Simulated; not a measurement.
# The cost of calculations on CH6NSSb

CH6NSSb (SMILES [NH2][SbH][CH2]S) has 10 atoms, and is taken here as neutral and with spin multiplicity 1. A run at the CCSD(T)/def2-TZVPP level (238 basis functions) needed 2.2 min, on 4 threads of an AMD EPYC 7R43 (Zen 3). Every run below took under five minutes.

Neighbour distances include: Sb–N 2.04 Å, C–Sb 2.17 Å, C–S 1.80 Å, Sb–H 1.72 Å. Single points, run with an electronic-structure code. Settings: core potential. Each run used 4 threads of an AMD EPYC 7R43 (Zen 3).

| Method | Basis | Energy (hartree) | Correlation energy (hartree) | HOMO–LUMO gap (eV) | Dipole (D) | Wall time | Notes |
| --- | --- | --- | --- | --- | --- | --- | --- |
| BLYP-D4 | def2-TZVPP (238 functions) | −734.87790 | – | 3.94 | – | 1.6 s |  |
| revPBE-D4 | def2-TZVPP (238 functions) | −734.92721 | – | 4.07 | – | 1.6 s |  |
| B97M-V | def2-TZVPP (238 functions) | −734.84566 | – | 4.45 | – | 6.0 s |  |
| r²SCAN-D4 | def2-TZVPP (238 functions) | −734.96834 | – | 4.53 | 1.78 | 3.5 s | also forces |
| HSE06-D4 | def2-TZVPP (238 functions) | −734.70109 | – | 5.16 | – | 2.6 s |  |
| PBE0-D4 | def2-TZVPP (238 functions) | −734.71624 | – | 5.93 | – | 2.6 s |  |
| r²SCAN0-D4 | def2-TZVPP (238 functions) | −734.92058 | – | 6.25 | – | 3.8 s |  |
| PBE-QIDH | def2-TZVPP (238 functions) | −734.41114 | – | – | – | 4.9 s | 11 frozen orbitals |
| MP2 | def2-QZVPP (446 functions) | −733.86701 | −1.21098 | – | – | 17 s | 11 frozen orbitals |
| RPA@PBE | def2-TZVPP (238 functions) | −734.03301 | −1.44990 | – | – | 4.5 s | 11 frozen orbitals |
| CCSD(T) | def2-TZVPP (238 functions) | −733.63311 | −0.99574 | – | – | 2.2 min | 11 frozen orbitals |

At the same numerical settings on the same kind of machine, PBE-QIDH/def2-TZVPP took about 3.1 times as long as BLYP-D4/def2-TZVPP, RPA@PBE/def2-TZVPP about 2.9 times and CCSD(T)/def2-TZVPP about 83 times. No ratio to BLYP-D4/def2-TZVPP is drawn for r²SCAN-D4/def2-TZVPP or MP2/def2-QZVPP, since the runs differ in settings.

The CCSD(T)/def2-TZVPP run was launched with `dft run in.yaml --threads 4 --pin off --events-out ev --progress --plain --max-ram 10444MiB`.

Times are wall-clock times, each measured once on a host shared with other jobs, which makes it rough. The times of the program are those of a development build of December 2026. Unless noted, its times include a search for a lower state from other starts. Results belong to these settings; their convergence is not shown here.
